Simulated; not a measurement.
# The cost of calculations on CH3BOS2

CH3BOS2 has 8 atoms, and is taken here with a charge of −1 and with spin multiplicity 2. A run at the PBE0-D3(BJ)-ATM/def2-TZVP level (185 basis functions) took 4.9 s, on 2 threads of an Intel Xeon 6975P-C (Granite Rapids). Every run below took under ten seconds.

Neighbour distances include: S–S 2.08 Å, C–S 1.81 Å, B–S 1.80 Å, C–O 1.41 Å. Single points, computed with an electronic-structure code. Each one ran with 2 threads of an Intel Xeon 6975P-C (Granite Rapids).
- BLYP-D4 (cc-pVDZ, 93 functions; unrestricted; also forces): 2.0 s; energy −936.36254 hartree
- PBE0-D3(BJ)-ATM (def2-TZVP, 185 functions; restricted open-shell): 4.9 s; energy −936.05952 hartree

No ratio is drawn from the two times, since the runs differ in settings.

The PBE0-D3(BJ)-ATM/def2-TZVP run was launched with `dft run in.yaml --threads 2 --pin off --events-out ev --progress --plain --max-ram 4352MiB`.

Times are wall-clock times, each measured once on a host shared with other jobs, which makes it rough. The times of the program are those of a development build of December 2026. Unless noted, its times include a search for a lower state from other starts. The results hold for the settings shown, and need not be converged.
